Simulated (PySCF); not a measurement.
Timings for TmH4O2: BLYP and TPSS

TmH4O2 has 7 atoms, and is taken here with a charge of +2 and with spin multiplicity 1. A run at the TPSS level (79 basis functions) needed 8.8 s in PySCF, on 2 threads of an Arm Neoverse V1, building on an earlier run.

Neighbour distances: Tm–O 2.40 Å, O–H 0.97 Å. Single points with forces, run with PySCF 2.14.0. Settings: Tm lcecp-0-SVP with ECP59, O def2-SVP, H def2-SVP (79 functions); density fitting; 13 f electrons in the core, outside the multiplicity; started from an earlier run. Each run used 2 threads of an Arm Neoverse V1.

Method  Energy (hartree)  HOMO–LUMO gap (eV)  Wall time
BLYP    −184.64013        5.51                4.3 s
TPSS    −184.71287        6.08                8.8 s

No cost ratio is given, because of a start from an earlier run.

The TPSS run was launched with:
    OMP_NUM_THREADS=2 python run.py

Times are wall-clock times, each measured once on a shared host, where other jobs can slow it. The results hold for the settings shown, and need not be converged.
